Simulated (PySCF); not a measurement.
# The cost of calculations on C4H10N2

C4H10N2 (SMILES [H]N=CCN(C)C) has 16 atoms, and is taken here as neutral and with spin multiplicity 1. An NMR calculation at the PBE0/pcSseg-1 level (152 basis functions) took 15 s in PySCF, on 1 thread of an Intel Xeon 6975P-C (Granite Rapids).

Neighbour distances: C–N 1.25 to 1.45 Å, C–C 1.50 Å, N–H 1.02 Å, C–H 1.09 to 1.10 Å. NMR calculations, run with PySCF 2.14.0 (with in-house routines). Settings: density fitting.

| Method | Basis | Mean C shielding (ppm) | Mean H shielding (ppm) | HOMO–LUMO gap (eV) | Wall time | Hardware | Notes |
| --- | --- | --- | --- | --- | --- | --- | --- |
| OPBE | 6-31G (74 functions) | 121.8 | 28.83 | 3.66 | 13 s | 1 thread, Intel Xeon at 2.7 GHz |  |
| PBE0 | pcSseg-1 (152 functions) | 100.4 | 27.82 | 6.36 | 15 s | 1 thread, Intel Xeon 6975P-C (Granite Rapids) | also field gradients and fields on a grid |

No cost ratio is given, since the runs differ in hardware and settings.

Each time is the wall time of a single run on a host shared with other jobs, which makes it rough. Results belong to these settings; their convergence is not shown here.
